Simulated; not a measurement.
# The cost of calculations on NaCl

The system is a crystal of composition NaCl. A relaxation of cell and atoms at the r²SCAN+rVV10 level (8 atoms, 2×6×6 k mesh) finished in 69 s, on 2 threads of an AMD EPYC 7R13 (Zen 3). Every run below took under five minutes.

Starting cell: 8 atoms, space group Fm-3m, edges of 11.206, 3.959 and 3.965 Å, angles of 90°, 21.99 Å³ per atom. Relaxation of cell and atoms, run with an electronic-structure code. Further output: fields on a grid. Settings: plane waves to 500 eV with PAW; a 2×6×6 k mesh; no spin polarisation. r²SCAN+rVV10 took 69 s on 2 threads of an AMD EPYC 7R13 (Zen 3). Result: relaxed volume 21.57 Å³/atom, gap 5.98 eV.

Starting cell: 8 atoms, space group Pnma, edges of 10.756, 3.595 and 4.513 Å, angles of 90°, 21.81 Å³ per atom. Relaxation of cell and atoms, run with an electronic-structure code. Further output: fields on a grid. Settings: plane waves to 420 eV with PAW; a 2×6×6 k mesh; no spin polarisation. PBEsol took 54 s on 2 threads of an AMD EPYC 7R13 (Zen 3). Result: relaxed volume 21.99 Å³/atom, gap 5.01 eV.

The r²SCAN+rVV10 run was launched with `dft run input.yaml --threads 2 --pin off --max-ram 29491MiB --backend cpu --events-out ev --progress --plain --runs-dir out`.

Times are wall-clock times, each measured once on a host shared with other jobs, which makes it rough. The program was a development build of December 2026, and later builds may differ in speed. Gaps are read on the k mesh, which can miss the band edges. The results hold for the settings shown, and need not be converged.
